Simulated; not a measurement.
# Timings for LuPd2Cd: PBE and r²SCAN

The system is a crystal of composition LuPd2Cd. A relaxation of cell and atoms at the r²SCAN level (4 atoms, 12×12×12 k mesh) needed 94 s, on 1 thread of an Intel Xeon 6975P-C (Granite Rapids). Every run below took under five minutes.

Starting cell: 4 atoms, space group Fm-3m, edges of 4.755 Å, angles of 60°, 19.01 Å³ per atom. Relaxations of cell and atoms, run with an electronic-structure code. Settings: a 12×12×12 k mesh; no spin polarisation.

| Method | Basis | Relaxed volume (Å³/atom) | Gap (eV) | Wall time | Hardware |
| --- | --- | --- | --- | --- | --- |
| PBE | PAW, 420 eV | 18.89 | none | 45 s | 1 thread, Intel Xeon Platinum 8488C (Sapphire Rapids) |
| r²SCAN | PAW, 500 eV | 18.33 | none | 94 s | 1 thread, Intel Xeon 6975P-C (Granite Rapids) |

No ratio is drawn from the two times, since the runs differ in hardware and settings.

The r²SCAN run was launched with `dft run input.yaml --threads 1 --pin off --max-ram 2560MiB --backend cpu --events-out ev --progress --plain --runs-dir out`.

Times are wall-clock times, each measured once on a shared host, where other jobs can slow it. The times of the program are those of a development build of December 2026. The results hold for the settings shown, and need not be converged.
